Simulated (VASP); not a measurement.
How long does r²SCAN take for La3In?

The system is a crystal of composition La3In. A relaxation of cell and atoms at the r²SCAN level (4 atoms, 8×8×8 k mesh) finished in 20 min in VASP, with 1 MPI rank on an Intel Xeon Platinum 8488C (Sapphire Rapids).

Starting cell: 4 atoms, space group Pm-3m, edges of 5.110 Å, angles of 90°, 33.36 Å³ per atom. Relaxations of cell and atoms, run with VASP 6.6.1. Settings: plane waves to 600 eV with PAW (In_d, La); an 8×8×8 k mesh; no spin polarisation.

Method      Relaxed volume (Å³/atom)  Gap (eV)  Wall time  Hardware
PBE-D3(BJ)  30.94                     none      3.1 min    1 MPI rank, Intel Xeon 6975P-C (Granite Rapids)
PBEsol      30.62                     none      4.2 min    1 MPI rank, Intel Xeon 6975P-C (Granite Rapids)
r²SCAN      32.71                     none      20 min     1 MPI rank, Intel Xeon Platinum 8488C (Sapphire Rapids)

No ratio to PBE-D3(BJ) is drawn for r²SCAN, since the runs differ in hardware. The cell relaxes to 32.71 Å³ per atom with r²SCAN, against 30.94 with PBE-D3(BJ).

The r²SCAN run was launched with:
    mpirun -np 1 vasp_std > vasp.out

Each time is the wall time of a single run on a shared host, where other jobs can slow it. Results belong to these settings; their convergence is not shown here.
